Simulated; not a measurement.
# Al2B7 at 6 levels of theory: results, times and hardware

Al2B7 has 9 atoms, and is taken here with a charge of +1 and with spin multiplicity 1. A run at the CCSD(T)/def2-TZVPP level (301 basis functions) needed 5.6 min, on 4 threads of an Intel Xeon Platinum 8581C (Emerald Rapids), building on an earlier run. Every run below took under ten minutes.

Neighbour distances: Al–B 2.34 Å, B–B 1.60 to 1.94 Å. Single points, run with an electronic-structure code. Settings: no search from other starts; started from an earlier run. Each one ran with 4 threads of an Intel Xeon Platinum 8581C (Emerald Rapids).

| Method | Basis | Energy (hartree) | Correlation energy (hartree) | HOMO–LUMO gap (eV) | Wall time | Notes |
| --- | --- | --- | --- | --- | --- | --- |
| LDA | def2-TZVP (291 functions) | −654.39506 | – | 1.57 | 1.2 s |  |
| PBE-D4 | def2-TZVP (291 functions) | −657.86563 | – | 1.60 | 2.4 s | also forces |
| r²SCAN-D4 | def2-TZVP (291 functions) | −658.20531 | – | 1.75 | 3.7 s |  |
| LC-ωPBE | def2-TZVP (291 functions) | −657.96081 | – | 7.45 | 3.1 s |  |
| PBE0-D4 | def2-TZVP (291 functions) | −657.91784 | – | 3.19 | 4.1 s |  |
| CCSD(T) | def2-TZVPP (301 functions) | −657.00647 | −0.91548 | – | 5.6 min | 17 frozen orbitals |

No ratio to PBE-D4/def2-TZVP is drawn for the higher levels, since the runs differ in settings.

The CCSD(T)/def2-TZVPP run was launched with `dft run in.yaml --threads 4 --pin off --events-out ev --progress --plain --max-ram 4787MiB`.

Times are wall-clock times, each measured once on a host shared with other jobs, which makes it rough. The times of the program are those of a development build of December 2026. Results belong to these settings; their convergence is not shown here.
